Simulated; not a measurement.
Timings for CH9GaSi: PBE, CCSD(T) and more

CH9GaSi has 12 atoms, and is taken here as neutral and with spin multiplicity 1. A run at the CCSD(T)/def2-TZVPP level (247 basis functions) took 2.0 min, on 4 threads of an Arm Neoverse V1.

Neighbour distances: Ga–C 1.97 Å, Ga–H 1.57 to 1.58 Å, Si–H 1.48 to 1.51 Å, C–H 1.09 Å. No bond of normal length joins CH5Ga and SiH4, which come within 2.10 Å. Single points, computed with an electronic-structure code. Hardware for each run: 4 threads of an Arm Neoverse V1.

Method     Basis                       Energy (hartree)  Correlation energy (hartree)  HOMO–LUMO gap (eV)  Wall time  Notes
LDA        def2-TZVPP (247 functions)  −2253.20022       –                             –                   1.2 s
PBE-D4     def2-TZVPP (247 functions)  −2257.33707       –                             –                   1.9 s
B97M-V     def2-TZVPP (247 functions)  −2257.41459       –                             –                   8.5 s
r²SCAN-D4  def2-TZVPP (247 functions)  −2257.78556       –                             –                   4.1 s
HF         STO-3G (41 functions)       −2229.07608       –                             –                   0.15 s
B3LYP-D4   def2-TZVPP (247 functions)  −2257.95303       –                             –                   2.5 s
PBE0-D4    def2-TZVPP (247 functions)  −2257.42212       –                             7.04                3.0 s
ωB97M-V    def2-TZVPP (247 functions)  −2257.67236       –                             –                   8.5 s
B2PLYP     def2-TZVPP (247 functions)  −2257.31576       –                             –                   4.7 s      15 frozen orbitals
MP2        def2-QZVPP (486 functions)  −2256.17413       −0.84414                      –                   21 s       15 frozen orbitals
RPA@PBE    def2-TZVPP (247 functions)  −2256.25299       −1.03521                      –                   4.4 s      15 frozen orbitals
CCSD(T)    def2-TZVPP (247 functions)  −2255.92426       −0.64628                      –                   2.0 min    15 frozen orbitals

With matching settings and hardware, B2PLYP/def2-TZVPP took about 2.5 times as long as PBE-D4/def2-TZVPP, RPA@PBE/def2-TZVPP about 2.3 times and CCSD(T)/def2-TZVPP about 63 times. No ratio to PBE-D4/def2-TZVPP is drawn for MP2/def2-QZVPP, since the runs differ in settings.

The CCSD(T)/def2-TZVPP run was launched with:
    dft run in.yaml --threads 4 --pin off --events-out ev --progress --plain --max-ram 9574MiB

Times are wall-clock times, each measured once on a shared host, where other jobs can slow it. The times of the program are those of a development build of December 2026. Unless noted, its times include a search for a lower state from other starts. Results belong to these settings; their convergence is not shown here.
